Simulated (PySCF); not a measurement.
The cost of calculations on C2H6BNNa

C2H6BNNa has 11 atoms, and is taken here with a charge of +1 and with spin multiplicity 1. An NMR calculation at the PBE0/pcSseg-1 level (114 basis functions) needed 8.8 s in PySCF, on 1 thread of an Intel Xeon at 2.7 GHz. Every run below took under a minute.

Neighbour distances include: Na–C 2.67 Å, Na–B 2.59 Å, C–C 1.33 Å, B–N 1.37 Å. NMR calculation, run with PySCF 2.14.0 (with in-house routines). Settings: pcSseg-1 (114 functions); density fitting. PBE0 took 8.8 s on 1 thread of an Intel Xeon at 2.7 GHz. Result: mean C shielding 35.5 ppm, mean H shielding 25.59 ppm, HOMO–LUMO gap 6.70 eV.

The geometry is the same as above. Single point, computed with PySCF 2.14.0 (with in-house routines). Settings: def2-TZVP (192 functions); density fitting. M06-2X took 20 s on 1 thread of an Intel Xeon at 2.7 GHz. Result: energy −321.52147 hartree, HOMO–LUMO gap 8.44 eV.

Each time is the wall time of a single run on a shared host, where other jobs can slow it. The results hold for the settings shown, and need not be converged.
